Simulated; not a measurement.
# Si2H2ClF2 at 2 levels of theory: results, times and hardware

Si2H2ClF2 (SMILES Cl.F[Si][SiH]F) has 7 atoms, and is taken here as neutral and with spin multiplicity 2. A run at the r²SCAN-D4/def2-SVP level (92 basis functions) finished in 2.2 s, on 2 threads of an Intel Xeon Platinum 8375C (Ice Lake). Every run below took under ten seconds.

Neighbour distances: Si–Si 2.21 Å, Si–F 1.66 to 1.67 Å, Cl–H 1.28 Å, Si–H 1.48 Å. No bond of normal length joins HCl and Si2HF2, which come within 1.96 Å. Single points, computed with an electronic-structure code. Settings: unrestricted. Each one ran with 2 threads of an Intel Xeon Platinum 8375C (Ice Lake).
- r²SCAN-D4 (def2-SVP, 92 functions; no search from other starts): 2.2 s; energy −1239.43113 hartree
- HF (STO-3G, 39 functions): 0.40 s; energy −1222.91934 hartree

No ratio is drawn from the two times, since the runs differ in settings.

The r²SCAN-D4/def2-SVP run was launched with `dft run input.yaml --threads 2 --pin off --max-ram 4350MiB --events-out events.jsonl --progress --plain --runs-dir runs`.

Each time is the wall time of a single run on a shared host, where other jobs can slow it. The times of the program are those of a development build of December 2026. Unless noted, its times include a search for a lower state from other starts. Results belong to these settings; their convergence is not shown here.
